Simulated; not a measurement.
# How long does CCSD(T) take for TiS3?

TiS3 has 4 atoms, and is taken here with a charge of −1 and with spin multiplicity 4, which need not be its ground state. A run at the CCSD(T)/def2-SVPD level (115 basis functions) finished in 36 s, on 4 threads of an AMD EPYC 7R43 (Zen 3), building on an earlier run.

Neighbour distances: Ti–S 2.20 to 2.43 Å. Single points, run with an electronic-structure code. Settings: unrestricted; no search from other starts. Each one ran with 4 threads of an AMD EPYC 7R43 (Zen 3).

| Method | Basis | Energy (hartree) | Correlation energy (hartree) | Wall time | Notes |
| --- | --- | --- | --- | --- | --- |
| PBE-D4 | def2-TZVPD (186 functions) | −2043.49568 | – | 11 s | started from an earlier run |
| r²SCAN-D4 | def2-TZVPD (186 functions) | −2044.10807 | – | 20 s | started from an earlier run |
| HF | STO-3G (45 functions) | −2019.28561 | – | 0.90 s |  |
| HSE06-D4 | def2-TZVPD (186 functions) | −2043.56101 | – | 17 s | started from an earlier run |
| PBE0-D4 | def2-TZVPD (186 functions) | −2043.59066 | – | 17 s | started from an earlier run |
| ωB97M-V | def2-TZVPD (186 functions) | −2044.07370 | – | 57 s | started from an earlier run |
| PBE-QIDH | def2-TZVPD (186 functions) | −2043.18453 | – | 18 s | 20 frozen orbitals; started from an earlier run |
| MP2 | def2-TZVPD (186 functions) | −2041.98617 | −0.80107 | 22 s | 20 frozen orbitals; started from an earlier run |
| RPA@PBE | def2-TZVPD (186 functions) | −2042.45284 | −1.39838 | 11 s | 20 frozen orbitals; started from an earlier run |
| CCSD(T) | def2-SVPD (115 functions) | −2041.40870 | −0.72190 | 36 s | 20 frozen orbitals; started from an earlier run |

No ratio to PBE-D4/def2-TZVPD is drawn for the higher levels, because of different settings or a start from an earlier run. The highest filled level lies above zero in at least one run, where the extra charge is then held only by the finite basis.

The CCSD(T)/def2-SVPD run was launched with `dft run in.yaml --threads 4 --pin off --events-out ev --progress --plain --max-ram 3916MiB`.

Times are wall-clock times, each measured once on a shared host, where other jobs can slow it. The times of the program are those of a development build of December 2026. Results belong to these settings; their convergence is not shown here.
